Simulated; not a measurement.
# How long does CCSD(T) take for C2H3ClGe?

C2H3ClGe (SMILES Cl[C]1=[CH][GeH2]1) has 7 atoms, and is taken here as neutral and with spin multiplicity 1. A run at the CCSD(T)/def2-TZVPP level (194 basis functions) needed 35 s, on 2 threads of an Arm Neoverse V1. Every run below took under a minute.

Neighbour distances include: Ge–C 1.90 to 1.92 Å, C–Cl 1.70 Å, C–C 1.32 Å, Ge–H 1.53 Å. Single points, run with an electronic-structure code. Hardware for each run: 2 threads of an Arm Neoverse V1.

| Method | Basis | Energy (hartree) | Correlation energy (hartree) | HOMO–LUMO gap (eV) | Dipole (D) | Wall time | Notes |
| --- | --- | --- | --- | --- | --- | --- | --- |
| BLYP-D4 | def2-TZVPP (194 functions) | −2615.20335 | – | 4.90 | – | 2.4 s |  |
| revPBE-D4 | def2-TZVPP (194 functions) | −2614.92697 | – | 4.98 | – | 2.5 s |  |
| B97M-V | def2-TZVPP (194 functions) | −2614.66952 | – | 5.40 | – | 12 s |  |
| r²SCAN-D4 | def2-TZVPP (194 functions) | −2615.08624 | – | 5.38 | 1.42 | 6.5 s | also forces |
| HSE06-D4 | def2-TZVPP (194 functions) | −2614.65557 | – | 6.15 | – | 4.5 s |  |
| PBE0-D4 | def2-TZVPP (194 functions) | −2614.66739 | – | 6.92 | – | 4.0 s |  |
| r²SCAN0-D4 | def2-TZVPP (194 functions) | −2615.05227 | – | 7.18 | – | 7.5 s |  |
| B2PLYP | def2-TZVPP (194 functions) | −2614.60073 | – | – | – | 7.0 s | 16 frozen orbitals |
| MP2 | aug-pcseg-2 (270 functions) | −2612.99342 | −0.69603 | – | – | 7.5 s | 16 frozen orbitals; no search from other starts |
| RPA@PBE | def2-TZVPP (194 functions) | −2613.43943 | −1.21085 | – | – | 5.5 s | 16 frozen orbitals |
| CCSD(T) | def2-TZVPP (194 functions) | −2613.11127 | −0.82192 | – | – | 35 s | 16 frozen orbitals |

With matching settings and hardware, B2PLYP/def2-TZVPP took about 2.9 times as long as BLYP-D4/def2-TZVPP, RPA@PBE/def2-TZVPP about 2.3 times and CCSD(T)/def2-TZVPP about 15 times. No ratio to BLYP-D4/def2-TZVPP is drawn for r²SCAN-D4/def2-TZVPP or MP2/aug-pcseg-2, since the runs differ in settings.

The CCSD(T)/def2-TZVPP run was launched with `dft run in.yaml --threads 2 --pin off --events-out ev --progress --plain --max-ram 4352MiB`.

Each time is the wall time of a single run on a shared host, where other jobs can slow it. The program was a development build of December 2026, and later builds may differ in speed. Unless noted, its times include a search for a lower state from other starts. Results belong to these settings; their convergence is not shown here.
